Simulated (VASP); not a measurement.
# What revPBE and r²SCAN cost for Rb2C2Cl

The system is a crystal of composition Rb2C2Cl. A run at the r²SCAN level (5 atoms, 7×7×6 k mesh) needed 26 min in VASP, with 1 MPI rank on an Intel Xeon.

Cell: 5 atoms, space group P-3m1, edges of 5.487, 5.487 and 5.416 Å, angles of 90°, 90° and 60°, 28.25 Å³ per atom. Single points with forces and stress, run with VASP 6.6.1. Each run used 1 MPI rank on an Intel Xeon.
- revPBE (plane waves to 600 eV with PAW (C, Cl, Rb_sv); 4×4×4 mesh; spin-polarised; also populations): 3.9 min; no gap, pressure 3.5 GPa, largest force 2.234 eV/Å, net moment 0.23 μB
- r²SCAN (plane waves to 660 eV with PAW (C, Cl, Rb_sv); 7×7×6 mesh; no spin polarisation): 26 min; no gap, pressure 1.8 GPa, largest force 2.806 eV/Å

No cost ratio is given, since the runs differ in settings. The forces show that the atoms are well away from equilibrium. The time of r²SCAN includes a first step with PBE, which took 6.6 min.

Each step of the r²SCAN run was launched with `mpirun -np 1 vasp_std > vasp.out`.

Times are wall-clock times, each measured once on a shared host, where other jobs can slow it. The results hold for the settings shown, and need not be converged.
